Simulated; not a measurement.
Timings for CH7AlSSi: LDA, CCSD(T) and more

CH7AlSSi (SMILES [SiH3][CH2][AlH][SH]) has 11 atoms, and is taken here as neutral and with spin multiplicity 1. A run at the CCSD(T)/def2-TZVPP level (255 basis functions) needed 72 s, on 4 threads of an Arm Neoverse V2. Every run below took under five minutes.

Neighbour distances include: Al–S 2.18 Å, Si–C 1.87 Å, Al–C 1.95 Å, S–H 1.34 Å. Single points, computed with an electronic-structure code. Each one ran with 4 threads of an Arm Neoverse V2.

Method     Basis                         Energy (hartree)  Correlation energy (hartree)  HOMO–LUMO gap (eV)  Dipole (D)  Wall time  Notes
LDA        def2-TZVPP (255 functions)    −968.51163        –                             4.56                –           1.1 s
revPBE-D4  def2-TZVPP (255 functions)    −972.34355        –                             4.74                –           1.8 s
B97M-V     def2-TZVPP (255 functions)    −972.29505        –                             5.18                –           8.0 s
r²SCAN-D4  def2-TZVPP (255 functions)    −972.41622        –                             5.27                1.71        4.1 s      also forces
HSE06-D4   def2-TZVPP (255 functions)    −972.07536        –                             5.84                –           3.3 s
PBE0-D4    def2-TZVPP (255 functions)    −972.09903        –                             6.61                –           2.6 s
ωB97X-V    def2-TZVPP (255 functions)    −972.36613        –                             10.84               –           7.0 s
B2PLYP     def2-TZVPP (255 functions)    −972.11315        –                             –                   –           4.5 s      16 frozen orbitals
MP2        ANO-RCC-VTZP (230 functions)  −973.14147        −0.56396                      –                   –           14 s       16 frozen orbitals; also forces
RPA@PBE    def2-TZVPP (255 functions)    −971.40204        −1.03208                      –                   –           4.2 s      16 frozen orbitals
CCSD(T)    def2-TZVPP (255 functions)    −971.07393        −0.65036                      –                   –           72 s       16 frozen orbitals

With matching settings and hardware, B2PLYP/def2-TZVPP took about 3.9 times as long as LDA/def2-TZVPP, RPA@PBE/def2-TZVPP about 3.7 times and CCSD(T)/def2-TZVPP about 62 times. No ratio to LDA/def2-TZVPP is drawn for r²SCAN-D4/def2-TZVPP or MP2/ANO-RCC-VTZP, since the runs differ in settings.

The CCSD(T)/def2-TZVPP run was launched with:
    dft run in.yaml --threads 4 --pin off --events-out ev --progress --plain --max-ram 10444MiB

Each time is the wall time of a single run on a host shared with other jobs, which makes it rough. The times of the program are those of a development build of December 2026. Unless noted, its times include a search for a lower state from other starts. The results hold for the settings shown, and need not be converged.
